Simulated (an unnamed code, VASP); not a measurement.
# How long does G₀W₀@PBE take for MgTe?

The system is a crystal of composition MgTe. A run at the G₀W₀@PBE level (4 atoms, 6×6×2 k mesh) took 4.1 min in the unnamed code, on one NVIDIA H100 GPU and 2 threads of an AMD EPYC 7R13 (Zen 3).

Cell: 4 atoms, space group P6_3mc, edges of 4.578, 4.578 and 7.455 Å, angles of 90°, 90° and 120°, 33.82 Å³ per atom. Single points, computed with the unnamed code. Settings: no spin polarisation.

| Method | Basis | k mesh | Gap (eV) | Pressure (GPa) | Wall time | Hardware | Notes |
| --- | --- | --- | --- | --- | --- | --- | --- |
| PBE | PAW, 420 eV | 6×6×2 | 2.46 | 0.7 | 3.6 s | 4 threads, Arm Neoverse N1 | also forces, stress and fields on a grid |
| r²SCAN | PAW, 500 eV | 6×6×4 | 3.16 | 0.0 | 13 s | 2 threads, Arm Neoverse V1 | also forces, stress and bands on a path |
| HSE06 | PAW, 420 eV | 6×6×2 | 3.32 | −0.1 | 33 s | 1 × NVIDIA H100 + 2 threads, AMD EPYC 7R13 (Zen 3) | also forces, stress and bands on a path |
| PBE0 | PAW, 420 eV | 6×6×2 | 3.96 | −0.1 | 2.6 min | 2 threads, Arm Neoverse V1 | also forces, stress and bands on a path |
| G₀W₀@HSE06 | PAW, 420 eV | 6×6×2 | 4.12 | – | 3.6 min | 1 × NVIDIA H100 + 2 threads, AMD EPYC 7R13 (Zen 3) | 741 empty bands; screening to 180 eV; contour deformation |
| G₀W₀@PBE | PAW, 420 eV | 6×6×2 | 3.71 | – | 4.1 min | 1 × NVIDIA H100 + 2 threads, AMD EPYC 7R13 (Zen 3) | 1439 empty bands; screening to 260 eV; contour deformation |
| G₀W₀@PBE0 | PAW, 420 eV | 6×6×2 | 4.33 | – | 96 s | 1 × NVIDIA H100 + 2 threads, AMD EPYC 7R13 (Zen 3) | 741 empty bands; screening to 180 eV; contour deformation |

No ratio to PBE is drawn for the higher levels, since the runs differ in hardware and settings. From PBE to HSE06 the gap goes from 2.46 to 3.32 eV. The 4.12 eV of G₀W₀@HSE06 is a quasiparticle gap; its starting point has 3.32 eV.

Starting cell: 8 atoms, space group P6_3mc, edges of 4.607, 4.607 and 15.014 Å, angles of 90°, 90° and 120°, 34.49 Å³ per atom. Relaxation of cell and atoms, computed with VASP 6.6.1. Settings: plane waves to 660 eV with PAW (Mg, Te); a 6×6×2 k mesh; no spin polarisation; r²SCAN with 1 MPI rank on a virtual AMD Turin. Result: relaxed volume 33.72 Å³/atom, gap 3.13 eV.

Each step of the r²SCAN (VASP) run was launched with `mpirun -np 1 vasp_std > vasp.out`.

Each time is the wall time of a single run on a host shared with other jobs, which makes it rough. Other jobs may have used the GPU too. The unnamed code was a development build of December 2026, and later builds may differ in speed. Gaps are read on the k mesh, which can miss the band edges. Results belong to these settings; their convergence is not shown here.
